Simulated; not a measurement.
# CH4FN2 at 2 levels of theory: results, times and hardware

CH4FN2 has 8 atoms, and is taken here with a charge of −1 and with spin multiplicity 1. A run at the r²SCAN-D4/def2-SVPD level (115 basis functions) needed 1.9 s, on 2 threads of an Arm Neoverse V1. Every run below took under ten seconds.

Neighbour distances: C–F 1.49 Å, C–N 1.29 Å, N–H 1.01 to 1.02 Å, C–H 1.09 Å. No bond of normal length joins CH2FN and NH2, which come within 1.84 Å. Single points, run with an electronic-structure code. Each run used 2 threads of an Arm Neoverse V1.
- r²SCAN-D4 (def2-SVPD, 115 functions; no search from other starts): 1.9 s; energy −249.46962 hartree
- HF (STO-3G, 24 functions): 0.08 s; energy −244.89490 hartree

No cost ratio is given, since the runs differ in settings.

The r²SCAN-D4/def2-SVPD run was launched with `dft run input.yaml --threads 2 --pin off --max-ram 4350MiB --events-out events.jsonl --progress --plain --runs-dir runs`.

Times are wall-clock times, each measured once on a host shared with other jobs, which makes it rough. The program was a development build of December 2026, and later builds may differ in speed. Unless noted, its times include a search for a lower state from other starts. Results belong to these settings; their convergence is not shown here.
